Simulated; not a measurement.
# Timings for Si47C49: PBE, HSE06 and more

The system is a supercell of composition Si47C49 with a charge of +1 per cell. A run at the HSE06 level (96 atoms, 1×1×1 shifted k mesh) finished in 40 s, on one NVIDIA H100 GPU and 4 threads of an AMD EPYC 7R13 (Zen 3), building on an earlier run.

Cell: 96 atoms, edges of 10.718, 10.718 and 10.129 Å, angles of 90°, 90° and 120°, 10.50 Å³ per atom. Single points with forces, computed with an electronic-structure code. Settings: spin-polarised; total moment held. Each one ran with one NVIDIA H100 GPU and 4 threads of an AMD EPYC 7R13 (Zen 3).
- PBE (plane waves to 420 eV with PAW (an earlier set); 2×2×2 shifted mesh; started from an earlier run; also populations, field gradients and analysis of states): 17 s; no gap, largest force 0.112 eV/Å, net moment 1.00 μB
- r²SCAN (plane waves to 500 eV with PAW (an earlier set); 1×1×1 shifted mesh): 5.8 s; gap 0.09 eV, largest force 0.264 eV/Å, net moment 1.00 μB
- HSE06 (plane waves to 420 eV with PAW (an earlier set); 1×1×1 shifted mesh; started from an earlier run; also populations, field gradients and analysis of states): 40 s; largest force 0.060 eV/Å

No ratio to PBE is drawn for r²SCAN or HSE06, since the runs differ in settings. At one k point in this cell, the results of HSE06 may be off.

Each time is the wall time of a single run on a shared host, where other jobs can slow it. Other jobs may have used the GPU too. The program was a development build of December 2026, and later builds may differ in speed. With spin, its times can include a search for a lower state. Gaps lie between the cell's highest filled and lowest empty level on the k mesh. Results belong to these settings; their convergence is not shown here.
